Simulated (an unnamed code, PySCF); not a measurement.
# C4H8O3: results and run times by method

C4H8O3 (SMILES COC1OCCO1) has 15 atoms, and is taken here as neutral and with spin multiplicity 1. A run at the CCSD(T)/def2-TZVPP level (329 basis functions) needed 18 s in the unnamed code, on one NVIDIA H100 GPU and 2 threads of an AMD EPYC 7R13 (Zen 3).

Neighbour distances: C–O 1.38 to 1.42 Å, C–C 1.54 Å, C–H 1.09 to 1.10 Å. Single points, computed with the unnamed code. Each run used one NVIDIA H100 GPU and 2 threads of an AMD EPYC 7R13 (Zen 3).

| Method | Basis | Energy (hartree) | Correlation energy (hartree) | HOMO–LUMO gap (eV) | Dipole (D) | Wall time | Notes |
| --- | --- | --- | --- | --- | --- | --- | --- |
| LDA | def2-TZVPP (329 functions) | −379.98484 | – | 6.45 | – | 3.1 s |  |
| revPBE-D4 | def2-TZVPP (329 functions) | −382.95566 | – | 6.55 | – | 2.7 s |  |
| B97M-V | def2-TZVPP (329 functions) | −382.97545 | – | 7.21 | – | 4.9 s |  |
| r²SCAN-D4 | def2-TZVPP (329 functions) | −382.84002 | – | 7.55 | 1.31 | 5.5 s | also forces |
| CAM-B3LYP-D4 | def2-TZVPP (329 functions) | −382.89588 | – | 11.25 | – | 6.0 s |  |
| HSE06-D4 | def2-TZVPP (329 functions) | −382.60479 | – | 8.22 | – | 5.5 s |  |
| PBE0-D4 | def2-TZVPP (329 functions) | −382.62462 | – | 9.00 | – | 3.2 s |  |
| PBE-QIDH | def2-TZVPP (329 functions) | −382.56227 | – | – | – | 5.0 s | 7 frozen orbitals |
| MP2 | def2-QZVPP (639 functions) | −382.33987 | −1.47166 | – | – | 6.0 s | 7 frozen orbitals |
| RPA@PBE | def2-TZVPP (329 functions) | −382.94153 | −2.17162 | – | – | 4.6 s | 7 frozen orbitals |
| CCSD(T) | def2-TZVPP (329 functions) | −382.31777 | −1.46703 | – | – | 18 s | 7 frozen orbitals |

No ratio to LDA/def2-TZVPP is drawn for the higher levels, because of different settings or a GPU on a shared host. A busy host probably lengthened the runs of r²SCAN-D4/def2-TZVPP, CAM-B3LYP-D4/def2-TZVPP and PBE-QIDH/def2-TZVPP.

Neighbour distances: C–O 1.38 to 1.42 Å, C–C 1.54 Å, C–H 1.09 to 1.10 Å. Single points, run with PySCF 2.14.0. Settings: 6-31G* (114 functions). Each one ran with 1 thread of an Arm Neoverse V2.

| Method | Energy (hartree) | HOMO–LUMO gap (eV) | Dipole (D) |
| --- | --- | --- | --- |
| PBE | −382.42562 | 7.22 | 1.23 |
| r²SCAN | −382.66421 | 8.05 | 1.30 |
| B3LYP | −382.87378 | 9.42 | 1.30 |

The CCSD(T)/def2-TZVPP run was launched with `dft run in.yaml --threads 2 --pin off --events-out ev --progress --plain --max-ram 22528MiB --backend cuda --devices 0, --max-vram 18GiB`.

Each time is the wall time of a single run on a host shared with other jobs, which makes it rough. Other jobs may have used the GPU too. The unnamed code was a development build of December 2026, and later builds may differ in speed. Unless noted, its times include a search for a lower state from other starts. The results hold for the settings shown, and need not be converged.
